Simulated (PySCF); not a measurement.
The cost of calculations on C5H7FO2

C5H7FO2 (SMILES COC1C=COC1F) has 15 atoms, and is taken here as neutral and with spin multiplicity 1. An NMR calculation at the PBE0/pcSseg-1 level (171 basis functions) took 24 s in PySCF, on 1 thread of an Intel Xeon. Every run below took under a minute.

Neighbour distances: C–F 1.36 Å, C–O 1.36 to 1.40 Å, C–C 1.33 to 1.56 Å, C–H 1.09 to 1.10 Å. NMR calculation, computed with PySCF 2.14.0 (with in-house routines). Settings: pcSseg-1 (171 functions); density fitting; continuum solvent, water. PBE0 took 24 s on 1 thread of an Intel Xeon. Result: mean C shielding 82.4 ppm, mean H shielding 26.40 ppm, HOMO–LUMO gap 7.10 eV.

The geometry is the same as above. Single point, computed with PySCF 2.14.0 (with in-house routines). Settings: def2-TZVP (290 functions); density fitting; continuum solvent, chloroform. CAM-B3LYP took 39 s on 1 thread of an Intel Xeon. Result: energy −444.99306 hartree, HOMO–LUMO gap 9.49 eV, dipole 2.31 D.

Times are wall-clock times, each measured once on a shared host, where other jobs can slow it. Results belong to these settings; their convergence is not shown here.
